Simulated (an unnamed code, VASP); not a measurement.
# The cost of calculations on RbCaH3

The system is a crystal of composition RbCaH3. A run at the HSE06 level (5 atoms, 4×4×4 k mesh) needed 3.1 min in the unnamed code, on 1 thread of an Arm Neoverse V1.

Cell: 5 atoms, space group Pm-3m, edges of 4.539 Å, angles of 90°, 18.70 Å³ per atom. Single points, run with the unnamed code. Settings: no spin polarisation.

| Method | Basis | k mesh | Gap (eV) | Pressure (GPa) | Wall time | Hardware | Notes |
| --- | --- | --- | --- | --- | --- | --- | --- |
| PBE | PAW, 420 eV | 6×6×6 | 3.28 | – | 3.2 s | 1 thread, Intel Xeon Platinum 8375C (Ice Lake) | started from an earlier run; also bands on a path |
| r²SCAN | PAW, 500 eV | 6×6×6 | 3.78 | – | 8.2 s | 1 thread, Arm Neoverse V1 | started from an earlier run; also analysis of states |
| HSE06 | PAW, 420 eV | 4×4×4 | 4.46 | −0.2 | 3.1 min | 1 thread, Arm Neoverse V1 | also forces, stress, bands on a path, DOS, populations and fields on a grid |

No ratio to PBE is drawn for r²SCAN or HSE06, since the runs differ in hardware and settings.

Starting cell: 5 atoms, space group Pm-3m, edges of 4.547 Å, angles of 90°, 18.80 Å³ per atom. Relaxations of cell and atoms, run with VASP 6.6.1. Settings: plane waves to 600 eV with PAW (Ca_sv, H, Rb_sv); no spin polarisation. Hardware for each run: 1 MPI rank on an Intel Xeon Platinum 8259CL (Cascade Lake).

| Method | k mesh | Relaxed volume (Å³/atom) | Gap (eV) |
| --- | --- | --- | --- |
| LDA | 4×4×4 | 17.08 | 2.82 |
| r²SCAN | 6×6×6 | 18.51 | 3.77 |

The HSE06 run was launched with `dft run input.yaml --threads 1 --pin off --max-ram 2560MiB --backend cpu --events-out ev --progress --plain --runs-dir out`.

Each time is the wall time of a single run on a shared host, where other jobs can slow it. The unnamed code was a development build of December 2026, and later builds may differ in speed. Gaps are read on the k mesh, which can miss the band edges. The results hold for the settings shown, and need not be converged.
